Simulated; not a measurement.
# BiH2I at 4 levels of theory: results, times and hardware

BiH2I has 4 atoms, and is taken here with a charge of −1 and with spin multiplicity 2. A run at the CCSD(T)/def2-TZVPD level (133 basis functions) took 2.1 min, on 4 threads of an Intel Xeon at 2.5 GHz, building on an earlier run. Every run below took under five minutes.

Neighbour distances: Bi–I 2.84 Å, Bi–H 1.81 Å. Single points, computed with an electronic-structure code. Settings: def2-TZVPD (133 functions); unrestricted; core potential. Hardware for each run: 4 threads of an Intel Xeon at 2.5 GHz.
- PBE-D4 (no search from other starts; started from an earlier run): 5.5 s; energy −513.61282 hartree
- r²SCAN-D4 (no search from other starts; started from an earlier run): 9.6 s; energy −513.81352 hartree
- PBE0-D4: 7.5 s; energy −513.61292 hartree
- CCSD(T) (8 frozen orbitals; no search from other starts; started from an earlier run): 2.1 min; energy −512.33762 hartree, correlation energy −0.92764 hartree

No ratio to PBE-D4 is drawn for r²SCAN-D4, PBE0-D4 or CCSD(T), because of different settings or a start from an earlier run. The highest filled level lies above zero in at least one run, where the extra charge is then held only by the finite basis.

The CCSD(T) run was launched with `dft run in.yaml --threads 4 --pin off --events-out ev --progress --plain --max-ram 3916MiB`.

Each time is the wall time of a single run on a shared host, where other jobs can slow it. The program was a development build of December 2026, and later builds may differ in speed. Unless noted, its times include a search for a lower state from other starts. The results hold for the settings shown, and need not be converged.
